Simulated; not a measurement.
# What r²SCAN and CCSD(T) cost for C4H10BN

C4H10BN (SMILES CC=NB(C)C) has 16 atoms, and is taken here as neutral and with spin multiplicity 1. A run at the CCSD(T)/def2-SVP level (134 basis functions) finished in 18 s, on 4 threads of an Arm Neoverse V1.

Neighbour distances include: C–N 1.25 Å, C–C 1.50 Å, B–N 1.37 Å, B–C 1.59 Å. Single points, run with an electronic-structure code. Hardware for each run: 4 threads of an Arm Neoverse V1.
- MP2 (def2-TZVPP, 326 functions; 6 frozen orbitals): 6.0 s; energy −237.53987 hartree, correlation energy −0.99037 hartree
- CCSD(T) (def2-SVP, 134 functions; 6 frozen orbitals): 18 s; energy −237.20119 hartree, correlation energy −0.90978 hartree

No cost ratio is given, since the runs differ in settings.

Another geometry was used too. Neighbour distances include: C–N 1.24 Å, C–C 1.50 Å, B–N 1.34 Å, B–C 1.60 Å. Single point, run with an electronic-structure code. Settings: def2-SVP (134 functions); no search from other starts. r²SCAN-D4 took 1.7 s on 4 threads of an Arm Neoverse V1. Result: energy −237.75756 hartree.

The CCSD(T)/def2-SVP run was launched with `dft run input.yaml --threads 4 --pin off --max-ram 7830MiB --events-out events.jsonl --progress --plain --runs-dir runs`.

Times are wall-clock times, each measured once on a host shared with other jobs, which makes it rough. The program was a development build of December 2026, and later builds may differ in speed. Unless noted, its times include a search for a lower state from other starts. Results belong to these settings; their convergence is not shown here.
